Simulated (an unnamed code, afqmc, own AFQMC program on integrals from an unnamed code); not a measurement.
# The cost of calculations on GeSiH

GeSiH has 3 atoms, and is taken here as neutral and with spin multiplicity 4, which need not be its ground state. A run at the CCSD(T)/def2-QZVPP level (189 basis functions) needed 14 s in the unnamed code, on one NVIDIA H100 GPU and 1 thread of an AMD EPYC 7R13 (Zen 3).

Neighbour distances: Ge–Si 2.30 Å, Ge–H 1.82 Å, Si–H 1.67 Å. Single points, run with the unnamed code. Settings: unrestricted.

| Method | Basis | Energy (hartree) | Correlation energy (hartree) | Wall time | Hardware | Notes |
| --- | --- | --- | --- | --- | --- | --- |
| PBE | cc-pVDZ (50 functions) | −2366.45959 | – | 8.0 s | 1 thread, Arm Neoverse V1 |  |
| revPBE | cc-pVDZ (50 functions) | −2366.70789 | – | 10 s | 1 thread, Arm Neoverse V1 |  |
| r²SCAN | cc-pVDZ (50 functions) | −2366.88100 | – | 10 s | 1 thread, AMD EPYC 7R13 (Zen 3) |  |
| HF | cc-pVDZ (50 functions) | −2364.73240 | – | 1.8 s | 1 thread, Arm Neoverse V1 |  |
| B3LYP | cc-pVDZ (50 functions) | −2366.98328 | – | 9.0 s | 1 thread, Arm Neoverse V1 |  |
| BHLYP | cc-pVDZ (50 functions) | −2366.89831 | – | 4.5 s | 1 thread, Arm Neoverse V1 |  |
| PBE0 | cc-pVDZ (50 functions) | −2366.53846 | – | 4.9 s | 1 thread, AMD EPYC 7R13 (Zen 3) |  |
| B2PLYP | cc-pVDZ (50 functions) | −2366.37232 | – | 5.5 s | 1 thread, Arm Neoverse V1 | 19 frozen orbitals |
| MP2 | 6-31G (44 functions) | −2364.44130 | −0.06360 | 1.8 s | 1 thread, Arm Neoverse V1 | 19 frozen orbitals |
| RPA@PBE | cc-pVDZ (50 functions) | −2364.97748 | −0.27420 | 11 s | 1 thread, Arm Neoverse V1 | 19 frozen orbitals |
| CCSD(T) | cc-pVDZ (50 functions) | −2364.89991 | −0.16750 | 11 s | 1 thread, Arm Neoverse V1 | 19 frozen orbitals; also forces |
| CCSD(T) | def2-QZVPP (189 functions) | −2365.03011 | −0.20965 | 14 s | 1 × NVIDIA H100 + 1 thread, AMD EPYC 7R13 (Zen 3) | 19 frozen orbitals |
| CCSDT(Q) | cc-pVDZ (50 functions) | −2364.90174 | −0.16933 | 22 s | 1 thread, Arm Neoverse V1 | 19 frozen orbitals |
| CCSDTQ | cc-pVDZ (50 functions) | −2364.90179 | −0.16938 | 33 s | 1 × NVIDIA H100 + 1 thread, AMD EPYC 7R13 (Zen 3) | 19 frozen orbitals |

No ratio to PBE/cc-pVDZ is drawn for the higher levels, because of different hardware or settings or searches for a lower state. CCSDTQ/cc-pVDZ lies 1.88 millihartree below CCSD(T)/cc-pVDZ.

The geometry is the same as above. Single point, run with afqmc (an in-house AFQMC program). Settings: cc-pVDZ (50 functions); unrestricted; 9 correlated electrons; integrals made beforehand. AFQMC/CISD (phaseless, with the CISD trial state; statistical error 0.11 millihartree) on one NVIDIA H100 GPU and 2 threads of an AMD EPYC 7R13 (Zen 3). Result: energy −2364.90116 hartree.

The CCSD(T)/def2-QZVPP run was launched with `dft run in.yaml --threads 1 --pin off --events-out ev --progress --plain --max-ram 16896MiB --backend cuda --devices 0, --max-vram 18GiB`.

Times are wall-clock times, each measured once on a host shared with other jobs, which makes it rough. Other jobs may have used the GPU too. The unnamed code was a development build of December 2026, and later builds may differ in speed. Unless noted, its times include a search for a lower state from other starts. Results belong to these settings; their convergence is not shown here.
